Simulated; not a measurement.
# Si16C15Cl: results and run times by method

The system is a supercell of composition Si16C15Cl with a charge of +1 per cell. A run at the HSE06 level (32 atoms, 1×1×1 shifted k mesh) took 9.9 s, on 8 threads of an Intel Xeon Platinum 8488C (Sapphire Rapids), building on an earlier run.

Cell: 32 atoms, edges of 6.188, 6.188 and 10.129 Å, angles of 90°, 90° and 120°, 10.50 Å³ per atom. Single points with forces, computed with an electronic-structure code. Settings: a 1×1×1 shifted k mesh; no spin polarisation. Each one ran with 8 threads of an Intel Xeon Platinum 8488C (Sapphire Rapids).
- LDA (plane waves to 420 eV with PAW (an earlier set)): 1.6 s; gap 2.26 eV, largest force 0.103 eV/Å
- PBE (plane waves to 550 eV with PAW (an earlier set)): 2.0 s; gap 2.33 eV, largest force 0.005 eV/Å
- r²SCAN (plane waves to 500 eV with PAW (an earlier set)): 2.8 s; gap 2.68 eV, largest force 0.220 eV/Å
- HSE06 (plane waves to 420 eV with PAW (an earlier set); started from an earlier run; also populations and analysis of states): 9.9 s; largest force 0.152 eV/Å

No ratio to PBE is drawn for r²SCAN or HSE06, since the runs differ in settings. At one k point in this cell, the results of HSE06 may be off.

The HSE06 run was launched with `dft run input.yaml --threads 8 --pin off --max-ram 18841MiB --backend cpu --events-out ev --progress --plain --runs-dir out`.

Each time is the wall time of a single run on a shared host, where other jobs can slow it. The program was a development build of December 2026, and later builds may differ in speed. Gaps lie between the cell's highest filled and lowest empty level on the k mesh. The 1×1×1 mesh is coarse, and a denser one would cost more. Results belong to these settings; their convergence is not shown here.
